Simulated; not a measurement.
What PBE and CCSD(T) cost for C2H5Si

C2H5Si has 8 atoms, and is taken here as neutral and with spin multiplicity 2. A run at the CCSD(T)/def2-TZVPP level (174 basis functions) finished in 38 s, on 2 threads of an Intel Xeon 6975P-C (Granite Rapids). Every run below took under a minute.

Neighbour distances: Si–C 1.67 Å, C–C 1.45 Å, Si–H 1.48 Å, C–H 1.10 Å. Single points, run with an electronic-structure code. Settings: def2-TZVPP (174 functions); unrestricted. Hardware for each run: 2 threads of an Intel Xeon 6975P-C (Granite Rapids).

Method     Energy (hartree)  Correlation energy (hartree)  Wall time  Notes
PBE-D4     −368.36326        –                             1.8 s
r²SCAN-D4  −368.54753        –                             3.2 s
B3LYP-D4   −368.65696        –                             2.2 s
PBE0-D4    −368.40104        –                             2.5 s
ωB97M-V    −368.54667        –                             5.5 s
CCSD(T)    −367.99101        −0.48466                      38 s       7 frozen orbitals

No ratio to PBE-D4 is drawn for the higher levels, because of different settings or searches for a lower state. ⟨S²⟩ of the unrestricted determinant reaches 1.16, against 0.75 for a pure spin state. The T1 diagnostic reaches 0.049, so coupled cluster is less dependable here than usual.

The CCSD(T) run was launched with:
    dft run in.yaml --threads 2 --pin off --events-out ev --progress --plain --max-ram 4352MiB

Times are wall-clock times, each measured once on a shared host, where other jobs can slow it. The times of the program are those of a development build of December 2026. Unless noted, its times include a search for a lower state from other starts. Results belong to these settings; their convergence is not shown here.
